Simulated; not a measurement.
# What PBE and PBE0 cost for GeSiH6ClF

GeSiH6ClF has 10 atoms, and is taken here as neutral and with spin multiplicity 1. A geometry optimisation at the PBE0-D4/def2-SVP level (112 basis functions) took 13 s, on 4 threads of an Arm Neoverse V2.

Neighbour distances at the start: Ge–Cl 2.15 Å, Ge–F 1.74 Å, Ge–H 1.53 to 1.54 Å, Si–H 1.47 to 1.49 Å. No bond of normal length joins GeH2ClF and SiH4, which come within 1.87 Å. Geometry optimisation, computed with an electronic-structure code. Settings: def2-SVP (112 functions). PBE0-D4 took 13 s on 4 threads of an Arm Neoverse V2. Result: energy −2928.98331 hartree, dipole 2.16 D.

Neighbour distances at the start: Ge–Cl 2.17 Å, Ge–F 1.72 Å, Ge–H 1.54 to 1.55 Å, Si–H 1.48 to 1.50 Å. No bond of normal length joins GeH2ClF and SiH4, which come within 2.13 Å. Geometry optimisation, run with an electronic-structure code. Settings: def2-SVP (112 functions). PBE took 58 s on 2 threads of an Arm Neoverse V2. Result: energy −2928.84612 hartree, dipole 2.55 D.

The PBE0-D4 run was launched with `dft run input.yaml --threads 4 --pin off --max-ram 5120MiB --backend cpu --events-out ev --progress --plain --runs-dir out`.

Each time is the wall time of a single run on a shared host, where other jobs can slow it. The program was a development build of December 2026, and later builds may differ in speed. Unless noted, its times include a search for a lower state from other starts. Results belong to these settings; their convergence is not shown here.
